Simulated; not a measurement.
# What PBE and HSE06 cost for Li3LaP2

The system is a crystal of composition Li3LaP2. A run at the HSE06 level (6 atoms, 6×6×2 k mesh) finished in 70 s, on 4 threads of an Arm Neoverse V1. Every run below took under five minutes.

Cell: 6 atoms, space group P-3m1, edges of 4.239, 4.239 and 6.899 Å, angles of 90°, 90° and 120°, 17.89 Å³ per atom. Single points with forces, stress and bands on a path, run with an electronic-structure code. Settings: no spin polarisation. Each run used 4 threads of an Arm Neoverse V1.
- PBE (plane waves to 420 eV with PAW; 12×12×4 mesh): 5.3 s; gap 0.62 eV, pressure −0.3 GPa, largest force 0.035 eV/Å
- r²SCAN (plane waves to 500 eV with PAW; 12×12×4 mesh): 9.2 s; gap 0.88 eV, pressure 0.0 GPa, largest force 0.003 eV/Å
- HSE06 (plane waves to 420 eV with PAW; 6×6×2 mesh): 70 s; gap 1.02 eV, pressure −0.8 GPa, largest force 0.040 eV/Å
- PBE0 (plane waves to 420 eV with PAW; 6×6×2 mesh): 68 s; gap 1.65 eV, pressure −0.8 GPa, largest force 0.045 eV/Å

No ratio to PBE is drawn for r²SCAN, HSE06 or PBE0, since the runs differ in settings.

Starting cell: 6 atoms, space group P-3m1, edges of 4.234, 4.234 and 6.878 Å, angles of 90°, 90° and 120°, 17.80 Å³ per atom. Relaxations of cell and atoms, computed with an electronic-structure code. Settings: a 6×6×4 k mesh; no spin polarisation. Hardware for each run: 4 threads of an Arm Neoverse V1.
- PBEsol (plane waves to 420 eV with PAW): 6.7 s; relaxed volume 17.28 Å³/atom, gap 0.50 eV
- r²SCAN (plane waves to 500 eV with PAW): 13 s; relaxed volume 17.89 Å³/atom, gap 0.88 eV

No cost ratio is given, since the runs differ in settings.

The HSE06 run was launched with `dft run input.yaml --threads 4 --pin off --max-ram 5529MiB --backend cpu --events-out ev --progress --plain --runs-dir out`.

Times are wall-clock times, each measured once on a shared host, where other jobs can slow it. The times of the program are those of a development build of December 2026. Gaps are read on the k mesh, which can miss the band edges. The results hold for the settings shown, and need not be converged.
